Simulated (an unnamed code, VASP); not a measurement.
# How long does HSE06 take for Mg12O11?

The system is a supercell of composition Mg12O11 with a charge of +2 per cell. A run at the HSE06 level (23 atoms, 1×1×1 shifted k mesh) finished in 8.9 min in VASP, with 1 MPI rank on an Intel Xeon Platinum 8259CL (Cascade Lake).

Cell: 23 atoms, edges of 5.960, 5.960 and 8.940 Å, angles of 60°, 9.76 Å³ per atom. Single points with forces and stress, run with VASP 6.6.1. Settings: a 1×1×1 shifted k mesh; no spin polarisation; symmetry off. Hardware for each run: 1 MPI rank on an Intel Xeon Platinum 8259CL (Cascade Lake).

| Method | Basis | Largest force (eV/Å) | Wall time | Notes |
| --- | --- | --- | --- | --- |
| PBEsol | PAW (Mg, O), 520 eV | 0.042 | 2.0 min |  |
| r²SCAN | PAW (Mg, O), 580 eV | 0.190 | 11 min |  |
| HSE06 | PAW (Mg, O), 520 eV | 0.250 | 8.9 min | PRECFOCK = Fast; also fields on a grid |

No ratio to PBEsol is drawn for r²SCAN or HSE06, since the runs differ in settings. The times of r²SCAN and HSE06 include a first step with PBE, which took 2.3 min and 1.8 min.

The cell is the same as above. Single points with forces, populations and analysis of states, computed with the unnamed code. Settings: a 1×1×1 shifted k mesh; no spin polarisation; symmetry off.

| Method | Basis | Gap (eV) | Largest force (eV/Å) | Hardware |
| --- | --- | --- | --- | --- |
| r²SCAN | PAW, 500 eV | 2.80 | 0.144 | 4 threads, AMD EPYC 7R13 (Zen 3) |
| HSE06 | PAW, 420 eV | 3.84 | 0.224 | 1 × NVIDIA H100 + 4 threads, AMD EPYC 7R13 (Zen 3) |

Each step of the HSE06 (VASP) run was launched with `mpirun -np 1 vasp_std > vasp.out`.

Times are wall-clock times, each measured once on a host shared with other jobs, which makes it rough. Gaps lie between the cell's highest filled and lowest empty level on the k mesh. The 1×1×1 mesh is coarse, and a denser one would cost more. Results belong to these settings; their convergence is not shown here.
